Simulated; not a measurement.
How long does HSE06 take for TaCu3TeSe2S?

The system is a crystal of composition TaCu3TeSe2S. A run at the HSE06 level (8 atoms, 4×4×4 k mesh) took 8.8 min, on 4 threads of an Arm Neoverse V1. Every run below took under ten minutes.

Cell: 8 atoms, space group Cm, edges of 5.695, 5.695 and 5.713 Å, angles of 91.7°, 91.7° and 90.3°, 23.14 Å³ per atom. Single points with forces, stress and bands on a path, computed with an electronic-structure code. Settings: a 4×4×4 k mesh; no spin polarisation. Each one ran with 4 threads of an Arm Neoverse V1.

Method  Basis        Gap (eV)  Pressure (GPa)  Largest force (eV/Å)  Wall time  Notes
PBE     PAW, 420 eV  1.44      1.9             0.311                 30 s
r²SCAN  PAW, 500 eV  1.60      0.0             0.002                 38 s       also fields on a grid
HSE06   PAW, 420 eV  2.20      0.9             0.197                 8.8 min    also fields on a grid
PBE0    PAW, 420 eV  2.89      0.8             0.197                 8.6 min    also fields on a grid

No ratio to PBE is drawn for r²SCAN, HSE06 or PBE0, since the runs differ in settings. From PBE to HSE06 the gap goes from 1.44 to 2.20 eV.

Starting cell: 8 atoms, space group Cm, edges of 5.751, 5.751 and 5.765 Å, angles of 92°, 92° and 90.3°, 23.81 Å³ per atom. Relaxation of cell and atoms, computed with an electronic-structure code. Further output: fields on a grid. Settings: plane waves to 500 eV with PAW; a 4×4×4 k mesh; no spin polarisation. r²SCAN took 3.0 min on 4 threads of an Arm Neoverse V1. Result: relaxed volume 23.14 Å³/atom, gap 1.60 eV.

The HSE06 run was launched with:
    dft run input.yaml --threads 4 --pin off --max-ram 5529MiB --backend cpu --events-out ev --progress --plain --runs-dir out

Times are wall-clock times, each measured once on a host shared with other jobs, which makes it rough. The program was a development build of December 2026, and later builds may differ in speed. Gaps are read on the k mesh, which can miss the band edges. The results hold for the settings shown, and need not be converged.
